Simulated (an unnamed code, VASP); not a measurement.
# Cd3Sn6Te3 at 3 levels of theory: results, times and hardware

The system is an interface cell of composition Cd3Sn6Te3. A run at the HSE06 level (12 atoms, 4×3×1 k mesh) finished in 2.0 min in the unnamed code, on 7 threads of an Arm Neoverse V2.

Cell: 12 atoms, edges of 4.624, 6.540 and 13.895 Å, angles of 90°. Single point with forces, populations and analysis of states, run with the unnamed code. Settings: plane waves to 420 eV with PAW; a 4×3×1 k mesh; no spin polarisation. HSE06 took 2.0 min on 7 threads of an Arm Neoverse V2. Result: gap 0.25 eV, largest force 0.224 eV/Å.

Another structure of this composition, at the start: 12 atoms, edges of 4.643, 4.643 and 27.838 Å, angles of 90°, 60° and 120°. Relaxation of the atoms and part of the cell, run with the unnamed code. Further output: populations. Settings: plane waves to 500 eV with PAW; a 9×9×2 k mesh; no spin polarisation. r²SCAN took 6.4 min on 4 threads of an Intel Xeon 6975P-C (Granite Rapids). Result: no gap.

Cell: 12 atoms, edges of 4.624, 6.540 and 13.895 Å, angles of 90°. Single point with forces and stress, run with VASP 6.6.1. Settings: plane waves to 400 eV with PAW (Cd, Sn_d, Te); a 6×4×2 k mesh; no spin polarisation; PBEsol. Result: no gap, largest force 0.033 eV/Å.

The r²SCAN run was launched with `dft run input.yaml --threads 4 --pin off --max-ram 10240MiB --backend cpu --events-out ev --progress --plain --runs-dir out`.

Times are wall-clock times, each measured once on a shared host, where other jobs can slow it. The unnamed code was a development build of December 2026, and later builds may differ in speed. Gaps lie between the cell's highest filled and lowest empty level on the k mesh. The results hold for the settings shown, and need not be converged.
